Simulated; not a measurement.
GaSi2H6F: results and run times by method

GaSi2H6F (SMILES [F][GaH][SiH2][SiH3]) has 10 atoms, and is taken here as neutral and with spin multiplicity 1. A run at the CCSD(T)/def2-SVP level (112 basis functions) took 5.7 s, on 2 threads of an Intel Xeon 6975P-C (Granite Rapids). Every run below took under ten seconds.

Neighbour distances include: Ga–Si 2.40 Å, Ga–F 1.79 Å, Si–Si 2.34 Å, Ga–H 1.56 Å. Single points, run with an electronic-structure code. Hardware for each run: 2 threads of an Intel Xeon 6975P-C (Granite Rapids).

Method   Basis                       Energy (hartree)  Correlation energy (hartree)  Wall time  Notes
MP2      def2-TZVPP (247 functions)  −2604.87999       −0.73174                      3.9 s      20 frozen orbitals
CCSD(T)  def2-SVP (112 functions)    −2604.22770       −0.66075                      5.7 s      20 frozen orbitals

No ratio is drawn from the two times, since the runs differ in settings.

Another geometry was used too. Neighbour distances include: Ga–Si 2.42 Å, Ga–F 1.78 Å, Si–Si 2.34 Å, Ga–H 1.62 Å. Single point, run with an electronic-structure code. Settings: def2-SVP (112 functions); no search from other starts. r²SCAN-D4 took 1.1 s on 2 threads of an Intel Xeon 6975P-C (Granite Rapids). Result: energy −2606.70482 hartree, HOMO–LUMO gap 4.51 eV.

The CCSD(T)/def2-SVP run was launched with:
    dft run input.yaml --threads 2 --pin off --max-ram 4350MiB --events-out events.jsonl --progress --plain --runs-dir runs

Each time is the wall time of a single run on a host shared with other jobs, which makes it rough. The program was a development build of December 2026, and later builds may differ in speed. Unless noted, its times include a search for a lower state from other starts. Results belong to these settings; their convergence is not shown here.
